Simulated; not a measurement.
# C4H5NOS: results and run times by method

C4H5NOS (SMILES OCc1ccsn1) has 12 atoms, and is taken here as neutral and with spin multiplicity 3, which need not be its ground state. A run at the PBE0/def2-SVPD level (190 basis functions) took 34 s, on 2 threads of an Intel Xeon at 2.7 GHz.

Neighbour distances include: N–S 1.67 Å, C–S 1.72 Å, C–O 1.40 Å, C–N 1.32 Å. Single point, computed with an electronic-structure code. Settings: def2-SVPD (190 functions); unrestricted. PBE0 took 34 s on 2 threads of an Intel Xeon at 2.7 GHz. Result: energy −682.65849 hartree.

Another geometry was used too. Neighbour distances include: N–S 1.63 Å, C–S 1.71 Å, C–O 1.40 Å, C–N 1.31 Å. Single point, run with an electronic-structure code. Settings: def2-SVP (127 functions); unrestricted; no search from other starts. r²SCAN-D4 took 6.3 s on 2 threads of an Intel Xeon at 2.7 GHz. Result: energy −682.90648 hartree.

The PBE0/def2-SVPD run was launched with `dft run input.yaml --threads 2 --pin off --max-ram 4350MiB --events-out events.jsonl --progress --plain --runs-dir runs`.

Each time is the wall time of a single run on a shared host, where other jobs can slow it. The times of the program are those of a development build of December 2026. Unless noted, its times include a search for a lower state from other starts. The results hold for the settings shown, and need not be converged.
